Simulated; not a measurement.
# ZnSiPH2: results and run times by method

ZnSiPH2 (SMILES [Si+]#[PH][ZnH]) has 5 atoms, and is taken here with a charge of +1 and with spin multiplicity 1. A run at the r²SCAN-D4/def2-SVP level (77 basis functions) needed 4.2 s, on 1 thread of an AMD EPYC (Zen 3). Every run below took under ten seconds.

Neighbour distances: Zn–P 2.40 Å, Si–P 2.15 Å, Zn–H 1.49 Å, P–H 1.40 Å. Single points, run with an electronic-structure code. Hardware for each run: 1 thread of an AMD EPYC (Zen 3).

| Method | Basis | Energy (hartree) | Wall time | Notes |
| --- | --- | --- | --- | --- |
| r²SCAN-D4 | def2-SVP (77 functions) | −2410.59107 | 4.2 s | no search from other starts |
| HF | STO-3G (38 functions) | −2380.68900 | 5.4 s |  |

No ratio is drawn from the two times, since the runs differ in settings.

The r²SCAN-D4/def2-SVP run was launched with `dft run input.yaml --threads 1 --pin off --max-ram 2610MiB --events-out events.jsonl --progress --plain --runs-dir runs`.

Times are wall-clock times, each measured once on a shared host, where other jobs can slow it. The times of the program are those of a development build of December 2026. Unless noted, its times include a search for a lower state from other starts. The results hold for the settings shown, and need not be converged.
